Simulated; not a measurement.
C2H5BGa at 4 levels of theory: results, times and hardware

C2H5BGa (SMILES [CH2]1[BH]2->[Ga]1[CH2]2) has 9 atoms, and is taken here as neutral and with spin multiplicity 2. A run at the CCSD(T)/def2-SVP level (99 basis functions) needed 22 s, on 2 threads of an Arm Neoverse V2.

Neighbour distances include: Ga–C 2.06 Å, Ga–B 2.28 Å, B–C 1.56 Å, C–H 1.10 to 1.11 Å. Single points, computed with an electronic-structure code. Settings: unrestricted. Each one ran with 2 threads of an Arm Neoverse V2.

Method   Basis                       Energy (hartree)  Correlation energy (hartree)  Dipole (D)  Wall time  Notes
PBE0     def2-TZVPD (210 functions)  −2028.51891       –                             1.39        11 s       also forces
MP2      def2-TZVPP (211 functions)  −2027.21008       −0.65020                      –           11 s       12 frozen orbitals
CCSD(T)  def2-SVP (99 functions)     −2026.80825       −0.60997                      –           22 s       12 frozen orbitals

No ratio to PBE0/def2-TZVPD is drawn for MP2/def2-TZVPP or CCSD(T)/def2-SVP, since the runs differ in settings.

Another geometry was used too. Neighbour distances include: Ga–C 2.22 Å, Ga–B 2.52 Å, B–C 1.56 Å, C–H 1.09 to 1.10 Å. Single point, computed with an electronic-structure code. Settings: def2-SVP (99 functions); unrestricted; no search from other starts. r²SCAN-D4 took 2.9 s on 2 threads of an Arm Neoverse V2. Result: energy −2028.46150 hartree.

The CCSD(T)/def2-SVP run was launched with:
    dft run input.yaml --threads 2 --pin off --max-ram 4350MiB --events-out events.jsonl --progress --plain --runs-dir runs

Times are wall-clock times, each measured once on a shared host, where other jobs can slow it. The program was a development build of December 2026, and later builds may differ in speed. Unless noted, its times include a search for a lower state from other starts. Results belong to these settings; their convergence is not shown here.
